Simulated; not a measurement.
# CH5BFInS: results and run times by method

CH5BFInS (SMILES [F][InH][CH2]BS) has 10 atoms, and is taken here as neutral and with spin multiplicity 1. A geometry optimisation at the PBE0-D4/def2-TZVP level (210 basis functions) needed 74 s, on 4 threads of an Arm Neoverse V2. Every run below took under five minutes.

Neighbour distances at the start include: In–F 1.98 Å, In–C 2.26 Å, B–S 1.77 Å, B–C 1.55 Å. Geometry optimisations, run with an electronic-structure code. Settings: core potential.

| Method | Basis | Energy (hartree) | Dipole (D) | Wall time | Hardware |
| --- | --- | --- | --- | --- | --- |
| PBE | def2-SVP (111 functions) | −753.55784 | 2.98 | 56 s | 2 threads, Arm Neoverse V1 |
| PBE0-D4 | def2-TZVP (210 functions) | −753.95698 | 2.84 | 74 s | 4 threads, Arm Neoverse V2 |

No ratio is drawn from the two times, since the runs differ in hardware and settings.

The PBE0-D4/def2-TZVP run was launched with `dft run in.yaml --threads 4 --pin off --events-out ev --progress --plain --max-ram 10444MiB`.

Each time is the wall time of a single run on a shared host, where other jobs can slow it. The program was a development build of December 2026, and later builds may differ in speed. Unless noted, its times include a search for a lower state from other starts. Results belong to these settings; their convergence is not shown here.
